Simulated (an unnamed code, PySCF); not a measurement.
# What r²SCAN and CCSD(T) cost for C6H8N2

C6H8N2 (SMILES Cc1ccncc1N) has 16 atoms, and is taken here as neutral and with spin multiplicity 1. A run at the CCSD(T)/def2-SVP level (152 basis functions) took 2.1 min in the unnamed code, on 2 threads of an Intel Xeon at 2.5 GHz (Skylake/Cascade Lake).

Neighbour distances: C–N 1.33 to 1.38 Å, C–C 1.40 to 1.50 Å, N–H 1.01 Å, C–H 1.10 to 1.11 Å. Single points, computed with the unnamed code. Each run used 2 threads of an Intel Xeon at 2.5 GHz (Skylake/Cascade Lake).
- MP2 (def2-TZVPP, 360 functions; 8 frozen orbitals): 51 s; energy −342.26101 hartree, correlation energy −1.37447 hartree
- CCSD(T) (def2-SVP, 152 functions; 8 frozen orbitals): 2.1 min; energy −341.73146 hartree, correlation energy −1.22250 hartree

No cost ratio is given, since the runs differ in settings.

Another geometry was used too. Neighbour distances: C–N 1.32 to 1.38 Å, C–C 1.39 to 1.50 Å, N–H 1.01 Å, C–H 1.08 to 1.09 Å. NMR calculation, run with PySCF 2.14.0 (with in-house routines). Settings: pcSseg-1 (176 functions); density fitting; PBE0. Result: mean C shielding 68.4 ppm, mean H shielding 27.11 ppm, HOMO–LUMO gap 5.83 eV.

Neighbour distances: C–N 1.32 to 1.38 Å, C–C 1.39 to 1.50 Å, N–H 1.01 Å, C–H 1.08 to 1.09 Å. Single point, run with the unnamed code. Settings: def2-SVP (152 functions); no search from other starts. r²SCAN-D4 took 5.4 s on 2 threads of an Intel Xeon at 2.5 GHz (Skylake/Cascade Lake). Result: energy −342.51325 hartree, HOMO–LUMO gap 4.23 eV.

The CCSD(T)/def2-SVP run was launched with `dft run input.yaml --threads 2 --pin off --max-ram 5220MiB --events-out events.jsonl --progress --plain --runs-dir runs`.

Times are wall-clock times, each measured once on a shared host, where other jobs can slow it. The times of the unnamed code are those of a development build of December 2026. Unless noted, its times include a search for a lower state from other starts. Results belong to these settings; their convergence is not shown here.
